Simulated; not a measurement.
The cost of calculations on LiAlGeSiH2

LiAlGeSiH2 has 6 atoms, and is taken here as neutral and with spin multiplicity 1. A run at the r²SCAN-D4/def2-SVP level (87 basis functions) finished in 1.7 s, on 2 threads of an Arm Neoverse V1. Every run below took under ten seconds.

Neighbour distances: Ge–Si 2.38 Å, Al–Si 2.41 Å, Li–Al 2.47 Å. No bond of normal length joins LiAlGeSi, H and H, which come within 2.15 Å. Single points, run with an electronic-structure code. Each run used 2 threads of an Arm Neoverse V1.

Method     Basis                    Energy (hartree)  Wall time  Notes
r²SCAN-D4  def2-SVP (87 functions)  −2617.02600       1.7 s      no search from other starts
HF         STO-3G (43 functions)    −2584.63820       0.50 s

No cost ratio is given, since the runs differ in settings.

The r²SCAN-D4/def2-SVP run was launched with:
    dft run input.yaml --threads 2 --pin off --max-ram 4350MiB --events-out events.jsonl --progress --plain --runs-dir runs

Each time is the wall time of a single run on a host shared with other jobs, which makes it rough. The program was a development build of December 2026, and later builds may differ in speed. Unless noted, its times include a search for a lower state from other starts. The results hold for the settings shown, and need not be converged.
